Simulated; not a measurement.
The cost of calculations on CH6AsInO

CH6AsInO (SMILES C[AsH][InH][OH]) has 10 atoms, and is taken here as neutral and with spin multiplicity 1. A run at the CCSD(T)/def2-TZVPP level (244 basis functions) finished in 60 s, on 4 threads of an Intel Xeon 6975P-C (Granite Rapids). Every run below took under five minutes.

Neighbour distances include: In–As 2.57 Å, In–O 2.00 Å, C–As 1.98 Å, In–H 1.72 Å. Single points, computed with an electronic-structure code. Settings: core potential. Each one ran with 4 threads of an Intel Xeon 6975P-C (Granite Rapids).

Method     Basis                        Energy (hartree)  Correlation energy (hartree)  HOMO–LUMO gap (eV)  Dipole (D)  Wall time  Notes
LDA        def2-TZVPP (244 functions)   −2538.47818       –                             3.72                –           0.90 s
BLYP-D4    def2-TZVPP (244 functions)   −2543.00481       –                             3.72                –           1.4 s
B97M-V     def2-TZVPP (244 functions)   −2542.59199       –                             4.00                –           4.8 s
r²SCAN-D4  def2-TZVPP (244 functions)   −2543.02722       –                             4.24                0.99        2.5 s      also forces
HSE06-D4   def2-TZVPP (244 functions)   −2542.62092       –                             4.72                –           2.4 s
LC-ωPBE    def2-TZVPP (244 functions)   −2542.68529       –                             9.74                –           1.8 s
PBE0-D4    def2-TZVPP (244 functions)   −2542.62707       –                             5.46                –           2.0 s
PBE-QIDH   def2-TZVPP (244 functions)   −2542.07854       –                             –                   –           3.5 s      15 frozen orbitals
MP2        def2-mTZVPP (145 functions)  −2540.41265       −0.72532                      –                   –           2.7 s      15 frozen orbitals
RPA@PBE    def2-TZVPP (244 functions)   −2541.15602       −1.52371                      –                   –           4.5 s      15 frozen orbitals
CCSD(T)    def2-TZVPP (244 functions)   −2540.74723       −1.04447                      –                   –           60 s       15 frozen orbitals

At the same numerical settings on the same kind of machine, PBE-QIDH/def2-TZVPP took about 2.5 times as long as BLYP-D4/def2-TZVPP, RPA@PBE/def2-TZVPP about 3.2 times and CCSD(T)/def2-TZVPP about 43 times. No ratio to BLYP-D4/def2-TZVPP is drawn for r²SCAN-D4/def2-TZVPP or MP2/def2-mTZVPP, since the runs differ in settings.

The CCSD(T)/def2-TZVPP run was launched with:
    dft run in.yaml --threads 4 --pin off --events-out ev --progress --plain --max-ram 10444MiB

Times are wall-clock times, each measured once on a shared host, where other jobs can slow it. The program was a development build of December 2026, and later builds may differ in speed. Unless noted, its times include a search for a lower state from other starts. The results hold for the settings shown, and need not be converged.
